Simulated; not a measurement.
# What PBE and r²SCAN cost for ScRu2Sb

The system is a crystal of composition ScRu2Sb. A relaxation of cell and atoms at the r²SCAN level (4 atoms, 12×12×12 k mesh) finished in 1.7 min, on 1 thread of an Arm Neoverse V1.

Starting cell: 4 atoms, space group Fm-3m, edges of 4.492 Å, angles of 60°, 16.02 Å³ per atom. Relaxations of cell and atoms, computed with an electronic-structure code. Settings: a 12×12×12 k mesh; no spin polarisation.
- PBE (plane waves to 420 eV with PAW): 40 s on 1 thread of an Arm Neoverse V2; relaxed volume 16.28 Å³/atom, no gap
- r²SCAN (plane waves to 500 eV with PAW): 1.7 min on 1 thread of an Arm Neoverse V1; relaxed volume 15.97 Å³/atom, no gap

No cost ratio is given, since the runs differ in hardware and settings.

The r²SCAN run was launched with `dft run input.yaml --threads 1 --pin off --max-ram 2560MiB --backend cpu --events-out ev --progress --plain --runs-dir out`.

Times are wall-clock times, each measured once on a host shared with other jobs, which makes it rough. The times of the program are those of a development build of December 2026. The results hold for the settings shown, and need not be converged.
